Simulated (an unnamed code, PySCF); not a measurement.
# C2H5AlCl at 7 levels of theory: results, times and hardware

C2H5AlCl (SMILES [CH2][Al]([CH3])[Cl]) has 9 atoms, and is taken here as neutral and with spin multiplicity 2. A run at the CCSD(T)/def2-SVP level (89 basis functions) needed 11 s in the unnamed code, on 2 threads of an Arm Neoverse V1.

Neighbour distances: Al–Cl 2.12 Å, Al–C 1.92 to 1.94 Å, C–H 1.10 Å. Single points, computed with the unnamed code. Settings: unrestricted. Each run used 2 threads of an Arm Neoverse V1.

| Method | Basis | Energy (hartree) | Correlation energy (hartree) | Dipole (D) | Wall time | Notes |
| --- | --- | --- | --- | --- | --- | --- |
| PBE0 | def2-TZVPD (208 functions) | −781.56311 | – | 2.17 | 11 s | also forces |
| MP2 | def2-TZVPP (216 functions) | −780.75023 | −0.58239 | – | 5.7 s | 12 frozen orbitals |
| CCSD(T) | def2-SVP (89 functions) | −780.35060 | −0.51282 | – | 11 s | 12 frozen orbitals |

No ratio to PBE0/def2-TZVPD is drawn for MP2/def2-TZVPP or CCSD(T)/def2-SVP, since the runs differ in settings.

Neighbour distances: Al–Cl 2.12 Å, Al–C 1.92 to 1.94 Å, C–H 1.10 Å. Single points, computed with PySCF 2.14.0 (with in-house routines). Settings: def2-TZVP (166 functions); unrestricted; density fitting. Hardware for each run: 1 thread of an Arm Neoverse V1.

| Method | Energy (hartree) | Dipole (D) |
| --- | --- | --- |
| r²SCAN-D3(BJ) | −781.82695 | 2.09 |
| M06 | −781.83246 | 2.06 |

Another geometry was used too. Neighbour distances: Al–Cl 2.13 Å, Al–C 1.93 to 1.95 Å, C–H 1.10 Å. Single points, computed with the unnamed code. Settings: def2-SVP (89 functions); unrestricted. Each one ran with 1 thread of an Arm Neoverse V2.

| Method | Energy (hartree) | Wall time |
| --- | --- | --- |
| PBE | −781.14787 | 3.9 s |
| HF | −779.83779 | 1.2 s |

No cost ratio is given, because of searches for a lower state.

The CCSD(T)/def2-SVP run was launched with `dft run input.yaml --threads 2 --pin off --max-ram 4350MiB --events-out events.jsonl --progress --plain --runs-dir runs`.

Times are wall-clock times, each measured once on a host shared with other jobs, which makes it rough. The unnamed code was a development build of December 2026, and later builds may differ in speed. Unless noted, its times include a search for a lower state from other starts. The results hold for the settings shown, and need not be converged.
